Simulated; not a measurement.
# The cost of calculations on C5H5N3

C5H5N3 (SMILES Cc1nc(C#N)c[nH]1) has 13 atoms, and is taken here as neutral and with spin multiplicity 3, which need not be its ground state. A run at the PBE0/def2-SVPD level (200 basis functions) needed 15 s, on 2 threads of an Arm Neoverse V2. Every run below took under a minute.

Neighbour distances: C–N 1.17 to 1.38 Å, C–C 1.39 to 1.49 Å, N–H 1.01 Å, C–H 1.09 to 1.10 Å. Single point, run with an electronic-structure code. Settings: def2-SVPD (200 functions); unrestricted. PBE0 took 15 s on 2 threads of an Arm Neoverse V2. Result: energy −356.98884 hartree.

Another geometry was used too. Neighbour distances: C–N 1.15 to 1.37 Å, C–C 1.38 to 1.48 Å, N–H 1.01 Å, C–H 1.07 to 1.09 Å. Single point, run with an electronic-structure code. Settings: def2-SVP (137 functions); unrestricted; no search from other starts. r²SCAN-D4 took 6.6 s on 2 threads of an Arm Neoverse V2. Result: energy −357.17631 hartree.

The PBE0/def2-SVPD run was launched with `dft run input.yaml --threads 2 --pin off --max-ram 5220MiB --events-out events.jsonl --progress --plain --runs-dir runs`.

Times are wall-clock times, each measured once on a host shared with other jobs, which makes it rough. The program was a development build of December 2026, and later builds may differ in speed. Unless noted, its times include a search for a lower state from other starts. Results belong to these settings; their convergence is not shown here.
